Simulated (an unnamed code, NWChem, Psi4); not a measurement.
# C3H8S2: results and run times by method

C3H8S2 has 13 atoms, and is taken here with a charge of +1 and with spin multiplicity 2. A run at the CCSD(T)/cc-pVDZ level (118 basis functions) finished in 7.3 min in the unnamed code, on 1 thread of an Arm Neoverse V1.

Neighbour distances: S–S 2.03 Å, C–S 1.81 to 1.82 Å, C–C 1.51 Å, C–H 1.09 to 1.10 Å. Single points, computed with the unnamed code. Settings: unrestricted. Each one ran with 1 thread of an Arm Neoverse V1.

| Method | Basis | Energy (hartree) | Correlation energy (hartree) | Wall time | Notes |
| --- | --- | --- | --- | --- | --- |
| PBE | cc-pVDZ (118 functions) | −914.70189 | – | 43 s |  |
| SVWN5 | cc-pVDZ (118 functions) | −911.33596 | – | 22 s |  |
| r²SCAN | cc-pVDZ (118 functions) | −915.08279 | – | 3.1 min |  |
| HF | cc-pVDZ (118 functions) | −913.03758 | – | 32 s |  |
| B3LYP | 6-31G* (99 functions) | −915.20329 | – | 58 s |  |
| PBE0 | cc-pVDZ (118 functions) | −914.78632 | – | 52 s |  |
| MP2 | cc-pVDZ (118 functions) | −913.71035 | −0.67278 | 24 s | 13 frozen orbitals |
| RPA@PBE | cc-pVDZ (118 functions) | −914.15369 | −1.17505 | 80 s | 13 frozen orbitals |
| CCSD(T) | cc-pVDZ (118 functions) | −913.80950 | −0.77192 | 7.3 min | 13 frozen orbitals |

No ratio to PBE/cc-pVDZ is drawn for the higher levels, because of different settings or searches for a lower state. MP2/cc-pVDZ gives 87 % of the correlation energy of CCSD(T)/cc-pVDZ. The T1 diagnostic reaches 0.053, so coupled cluster is less dependable here than usual.

The geometry is the same as above. Single points, computed with Psi4 1.11. Settings: cc-pVDZ (118 functions); unrestricted.

| Method | Energy (hartree) | Correlation energy (hartree) | Notes |
| --- | --- | --- | --- |
| PBE | −914.70189 | – |  |
| r²SCAN | −915.08284 | – | also forces |
| HF | −913.03679 | – | also forces |
| ωB97M-V | −915.08055 | – |  |
| DSD-PBEP86 | −914.28035 | – | 13 frozen orbitals; density fitting for correlation |
| MP2 | −913.70992 | −0.67313 | 13 frozen orbitals |
| MP3 | −913.77246 | −0.73567 | 13 frozen orbitals |

No ratio to PBE is drawn for the higher levels, since the runs differ in hardware or settings.

The geometry is the same as above. Single points, computed with NWChem 7.3.0. Settings: cc-pVDZ (118 functions); unrestricted.

| Method | Energy (hartree) | Correlation energy (hartree) | Notes |
| --- | --- | --- | --- |
| SVWN5 | −911.33596 | – |  |
| HF | −913.03679 | – |  |
| ωB97X | −915.16503 | – |  |
| B2PLYP | −914.77833 | – | 13 frozen orbitals |
| MP2 | −913.70992 | −0.67313 | 13 frozen orbitals |

The CCSD(T)/cc-pVDZ run was launched with `dft run molecule.yaml --threads 1 --pin off --max-ram 3480MiB --events-out events.jsonl --progress --plain --runs-dir runs`.

Times are wall-clock times, each measured once on a shared host, where other jobs can slow it. The unnamed code was a development build of December 2026, and later builds may differ in speed. Unless noted, its times include a search for a lower state from other starts. The results hold for the settings shown, and need not be converged.
